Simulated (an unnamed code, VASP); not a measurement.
# What PBE and r²SCAN cost for CaSn2O5

The system is a crystal of composition CaSn2O5. A run at the r²SCAN level (8 atoms, 6×6×10 k mesh) finished in 15 min in VASP, with 1 MPI rank on an AMD EPYC (Zen 5).

Starting cell: 8 atoms, space group P-62m, edges of 5.154, 5.154 and 5.796 Å, angles of 90°, 90° and 120°, 16.67 Å³ per atom. Relaxation of cell and atoms, computed with the unnamed code. Settings: plane waves to 420 eV with PAW; a 3×3×2 k mesh; no spin polarisation; PBE. Result: relaxed volume 14.21 Å³/atom, gap 0.57 eV.

Another cell: 8 atoms, space group P-62m, edges of 5.760, 5.760 and 3.954 Å, angles of 90°, 90° and 120°, 14.20 Å³ per atom. Single point with forces and stress, computed with VASP 6.6.1. Settings: plane waves to 660 eV with PAW (Ca_sv, O, Sn_d); a 6×6×10 k mesh; no spin polarisation. r²SCAN took 15 min with 1 MPI rank on an AMD EPYC (Zen 5). Result: gap 1.07 eV, pressure −4.7 GPa, largest force 0.335 eV/Å.

The time of r²SCAN includes a first step with PBE, which took 3.5 min.

Each step of the r²SCAN run was launched with `mpirun -np 1 vasp_std > vasp.out`.

Times are wall-clock times, each measured once on a shared host, where other jobs can slow it. Gaps are read on the k mesh, which can miss the band edges. The results hold for the settings shown, and need not be converged.
